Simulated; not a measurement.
# C3H5NO2: results and run times by method

C3H5NO2 (SMILES N=CCC(=O)O) has 11 atoms, and is taken here as neutral and with spin multiplicity 1. A run at the r²SCAN-D4/def2-SVP level (109 basis functions) finished in 2.0 s, on 2 threads of an Intel Xeon at 2.7 GHz. Every run below took under ten seconds.

Neighbour distances include: C–O 1.20 to 1.34 Å, C–N 1.25 Å, C–C 1.51 Å, O–H 0.97 Å. Single points, computed with an electronic-structure code. Hardware for each run: 2 threads of an Intel Xeon at 2.7 GHz.
- r²SCAN-D4 (def2-SVP, 109 functions; no search from other starts): 2.0 s; energy −322.10582 hartree
- HF (STO-3G, 35 functions): 0.29 s; energy −316.48546 hartree

No ratio is drawn from the two times, since the runs differ in settings.

The r²SCAN-D4/def2-SVP run was launched with `dft run input.yaml --threads 2 --pin off --max-ram 4350MiB --events-out events.jsonl --progress --plain --runs-dir runs`.

Each time is the wall time of a single run on a host shared with other jobs, which makes it rough. The program was a development build of December 2026, and later builds may differ in speed. Unless noted, its times include a search for a lower state from other starts. The results hold for the settings shown, and need not be converged.
